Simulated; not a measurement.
# What r²SCAN and CCSD(T) cost for C5H7FO

C5H7FO (SMILES CC1C=COC1F) has 14 atoms, and is taken here as neutral and with spin multiplicity 1. A run at the CCSD(T)/def2-SVP level (133 basis functions) finished in 6.6 s, on 4 threads of an AMD EPYC 9R45 (Zen 5).

Neighbour distances: C–F 1.38 Å, C–O 1.38 to 1.41 Å, C–C 1.34 to 1.54 Å, C–H 1.09 to 1.10 Å. Single points, run with an electronic-structure code. Each one ran with 4 threads of an AMD EPYC 9R45 (Zen 5).
- MP2 (def2-TZVPP, 315 functions; 7 frozen orbitals): 2.5 s; energy −369.13962 hartree, correlation energy −1.30071 hartree
- CCSD(T) (def2-SVP, 133 functions; 7 frozen orbitals): 6.6 s; energy −368.53576 hartree, correlation energy −1.12662 hartree

No ratio is drawn from the two times, since the runs differ in settings.

Another geometry was used too. Neighbour distances: C–F 1.38 Å, C–O 1.37 to 1.39 Å, C–C 1.32 to 1.54 Å, C–H 1.07 to 1.10 Å. Single point, computed with an electronic-structure code. Settings: def2-SVP (133 functions); no search from other starts. r²SCAN-D4 took 0.56 s on 4 threads of an AMD EPYC 9R45 (Zen 5). Result: energy −369.31211 hartree.

The CCSD(T)/def2-SVP run was launched with `dft run input.yaml --threads 4 --pin off --max-ram 7830MiB --events-out events.jsonl --progress --plain --runs-dir runs`.

Each time is the wall time of a single run on a shared host, where other jobs can slow it. The program was a development build of December 2026, and later builds may differ in speed. Unless noted, its times include a search for a lower state from other starts. The results hold for the settings shown, and need not be converged.
